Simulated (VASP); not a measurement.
How long does r²SCAN take for Rb4CdS3?

The system is a crystal of composition Rb4CdS3. A run at the r²SCAN level (8 atoms, 6×6×6 k mesh) took 38 min in VASP, with 1 MPI rank on an Intel Xeon (Emerald Rapids).

Cell: 8 atoms, space group I4/mmm, edges of 8.879 Å, angles of 137.2°, 137.2° and 62.1°, 39.85 Å³ per atom. Single points with forces and stress, run with VASP 6.6.1. Settings: a 6×6×6 k mesh; no spin polarisation.

Method  Basis                       Gap (eV)  Pressure (GPa)  Largest force (eV/Å)  Wall time  Hardware
PBE     PAW (Cd, Rb_sv, S), 500 eV  0.70      0.1             0.075                 14 min     1 MPI rank, AMD EPYC (Zen 5)
r²SCAN  PAW (Cd, Rb_sv, S), 550 eV  1.10      −0.6            0.132                 38 min     1 MPI rank, Intel Xeon (Emerald Rapids)

No ratio is drawn from the two times, since the runs differ in hardware and settings. The time of r²SCAN includes a first step with PBE, which took 10 min.

Each step of the r²SCAN run was launched with:
    mpirun -np 1 vasp_std > vasp.out

Times are wall-clock times, each measured once on a shared host, where other jobs can slow it. Gaps are read on the k mesh, which can miss the band edges. Results belong to these settings; their convergence is not shown here.
